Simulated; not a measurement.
# Timings for WF6: PBE and r²SCAN

The system is a crystal of composition WF6. A run at the r²SCAN level (14 atoms, 6×6×4 k mesh) finished in 25 s, on 1 thread of an Intel Xeon 6975P-C (Granite Rapids). Every run below took under a minute.

Cell: 14 atoms, space group P-31c, edges of 5.596, 5.596 and 10.060 Å, angles of 90°, 90° and 120°, 19.49 Å³ per atom. Single points with forces and stress, computed with an electronic-structure code. Settings: no spin polarisation. Each run used 1 thread of an Intel Xeon 6975P-C (Granite Rapids).
- PBE (plane waves to 420 eV with PAW; 3×3×2 mesh): 4.0 s; gap 5.18 eV, pressure 0.0 GPa, largest force 0.001 eV/Å
- r²SCAN (plane waves to 500 eV with PAW; 6×6×4 mesh): 25 s; gap 5.59 eV, pressure −3.1 GPa, largest force 0.591 eV/Å

No cost ratio is given, since the runs differ in settings.

The r²SCAN run was launched with `dft run input.yaml --threads 1 --pin off --max-ram 2560MiB --backend cpu --events-out ev --progress --plain --runs-dir out`.

Times are wall-clock times, each measured once on a shared host, where other jobs can slow it. The program was a development build of December 2026, and later builds may differ in speed. Gaps are read on the k mesh, which can miss the band edges. The results hold for the settings shown, and need not be converged.
